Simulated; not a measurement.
# How long does CCSD(T) take for SiH3Cl2?

SiH3Cl2 has 6 atoms, and is taken here with a charge of −1 and with spin multiplicity 1. A run at the CCSD(T)/def2-TZVPPD level (201 basis functions) took 17 s, on 2 threads of an Intel Xeon 6975P-C (Granite Rapids).

Neighbour distances: Si–Cl 2.33 Å, Si–H 1.48 Å. Single points, run with an electronic-structure code. Hardware for each run: 2 threads of an Intel Xeon 6975P-C (Granite Rapids).

| Method | Basis | Energy (hartree) | Correlation energy (hartree) | HOMO–LUMO gap (eV) | Wall time | Notes |
| --- | --- | --- | --- | --- | --- | --- |
| PBE-D4 | def2-TZVPPD (201 functions) | −1211.35304 | – | – | 1.4 s |  |
| revPBE-D4 | def2-TZVPPD (201 functions) | −1211.66530 | – | – | 1.4 s |  |
| B97M-V | def2-TZVPPD (201 functions) | −1211.56789 | – | – | 4.6 s |  |
| r²SCAN-D4 | def2-TZVPPD (201 functions) | −1211.79382 | – | – | 2.7 s |  |
| HF | STO-3G (30 functions) | −1196.52275 | – | – | 0.10 s |  |
| B3LYP-D4 | def2-TZVPPD (201 functions) | −1211.94834 | – | – | 2.4 s |  |
| HSE06-D4 | def2-TZVPPD (201 functions) | −1211.43498 | – | – | 2.2 s |  |
| PBE0-D4 | def2-TZVPPD (201 functions) | −1211.45785 | – | 6.85 | 2.2 s |  |
| B2PLYP | def2-TZVPPD (201 functions) | −1211.49840 | – | – | 4.7 s | 15 frozen orbitals |
| MP2 | def2-QZVPPD (333 functions) | −1210.46566 | −0.59032 | – | 10 s | 15 frozen orbitals |
| CCSD(T) | def2-TZVPPD (201 functions) | −1210.45789 | −0.61595 | – | 17 s | 15 frozen orbitals |

With matching settings and hardware, PBE0-D4/def2-TZVPPD took about 1.5 times as long as PBE-D4/def2-TZVPPD, B2PLYP/def2-TZVPPD about 3.2 times and CCSD(T)/def2-TZVPPD about 11 times. No ratio to PBE-D4/def2-TZVPPD is drawn for MP2/def2-QZVPPD, since the runs differ in settings.

The CCSD(T)/def2-TZVPPD run was launched with `dft run in.yaml --threads 2 --pin off --events-out ev --progress --plain --max-ram 5222MiB`.

Times are wall-clock times, each measured once on a host shared with other jobs, which makes it rough. The times of the program are those of a development build of December 2026. Unless noted, its times include a search for a lower state from other starts. Results belong to these settings; their convergence is not shown here.
